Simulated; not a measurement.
# C3H6BBr at 2 levels of theory: results, times and hardware

C3H6BBr (SMILES CC1CB1Br) has 11 atoms, and is taken here as neutral and with spin multiplicity 3, which need not be its ground state. A run at the HSE06-D3(BJ)-ATM/def2-TZVPD level (259 basis functions) finished in 23 s, on 4 threads of an Arm Neoverse N1.

Neighbour distances: B–Br 1.87 Å, C–C 1.51 to 1.56 Å, B–C 1.51 to 1.52 Å, C–H 1.09 Å. Single point with forces, computed with an electronic-structure code. Settings: def2-TZVPD (259 functions); unrestricted. HSE06-D3(BJ)-ATM took 23 s on 4 threads of an Arm Neoverse N1. Result: energy −2716.37448 hartree, dipole 2.21 D.

Another geometry was used too. Neighbour distances: B–Br 1.83 Å, C–C 1.51 to 1.57 Å, B–C 1.48 to 1.60 Å, C–H 1.04 to 1.10 Å. The geometry need not be a minimum. Single point with forces, computed with an electronic-structure code. Settings: def2-TZVP (208 functions); unrestricted. HF took 33 s on 4 threads of an Arm Neoverse N1. Result: energy −2714.10663 hartree, dipole 3.55 D.

The HSE06-D3(BJ)-ATM/def2-TZVPD run was launched with `dft run in.yaml --threads 4 --pin off --events-out ev --progress --plain --max-ram 10444MiB`.

Times are wall-clock times, each measured once on a shared host, where other jobs can slow it. The program was a development build of December 2026, and later builds may differ in speed. Unless noted, its times include a search for a lower state from other starts. The results hold for the settings shown, and need not be converged.
